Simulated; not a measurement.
# What r²SCAN and CCSD(T) cost for C3H4BFN2

C3H4BFN2 (SMILES Bn1ccnc1F) has 11 atoms, and is taken here as neutral and with spin multiplicity 1. A run at the CCSD(T)/def2-SVP level (118 basis functions) took 7.8 s, on 2 threads of an Intel Xeon 6975P-C (Granite Rapids). Every run below took under ten seconds.

Neighbour distances include: C–F 1.30 Å, C–N 1.28 to 1.40 Å, C–C 1.36 Å, B–N 1.43 Å. Single points, run with an electronic-structure code. Hardware for each run: 2 threads of an Intel Xeon 6975P-C (Granite Rapids).

| Method | Basis | Energy (hartree) | Correlation energy (hartree) | Wall time | Notes |
| --- | --- | --- | --- | --- | --- |
| MP2 | def2-TZVPP (273 functions) | −350.30111 | −1.20340 | 5.7 s | 7 frozen orbitals |
| CCSD(T) | def2-SVP (118 functions) | −349.73111 | −1.03831 | 7.8 s | 7 frozen orbitals |

No ratio is drawn from the two times, since the runs differ in settings.

Another geometry was used too. Neighbour distances include: C–F 1.32 Å, C–N 1.28 to 1.39 Å, C–C 1.35 Å, B–N 1.42 Å. Single point, run with an electronic-structure code. Settings: def2-SVP (118 functions); no search from other starts. r²SCAN-D4 took 1.4 s on 2 threads of an Intel Xeon 6975P-C (Granite Rapids). Result: energy −350.47415 hartree, HOMO–LUMO gap 3.71 eV.

The CCSD(T)/def2-SVP run was launched with `dft run input.yaml --threads 2 --pin off --max-ram 5220MiB --events-out events.jsonl --progress --plain --runs-dir runs`.

Each time is the wall time of a single run on a shared host, where other jobs can slow it. The times of the program are those of a development build of December 2026. Unless noted, its times include a search for a lower state from other starts. The results hold for the settings shown, and need not be converged.
